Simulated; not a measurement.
# How long does r²SCAN take for Cu6Se3?

Cu6Se3 has 9 atoms, and is taken here with a charge of −1 and with spin multiplicity 2. A run at the r²SCAN-D4/def2-SVP level (282 basis functions) finished in 49 s, on 4 threads of an Arm Neoverse V2, building on an earlier run. Every run below took under a minute.

Neighbour distances: Cu–Se 2.36 to 2.37 Å, Cu–Cu 2.41 to 2.61 Å. Single points, run with an electronic-structure code. Settings: unrestricted; no search from other starts. Each one ran with 4 threads of an Arm Neoverse V2.

| Method | Basis | Energy (hartree) | Wall time | Notes |
| --- | --- | --- | --- | --- |
| PBE-D4 | def2-SVPD (327 functions) | −17043.58234 | 36 s | started from an earlier run |
| r²SCAN-D4 | def2-SVP (282 functions) | −17046.00210 | 49 s | started from an earlier run |
| HF | 6-31G (243 functions) | −17030.62769 | 41 s |  |

No ratio to PBE-D4/def2-SVPD is drawn for r²SCAN-D4/def2-SVP, since the runs differ in settings.

The r²SCAN-D4/def2-SVP run was launched with `dft run in.yaml --threads 4 --pin off --events-out ev --progress --plain --max-ram 6963MiB`.

Each time is the wall time of a single run on a shared host, where other jobs can slow it. The program was a development build of December 2026, and later builds may differ in speed. The results hold for the settings shown, and need not be converged.
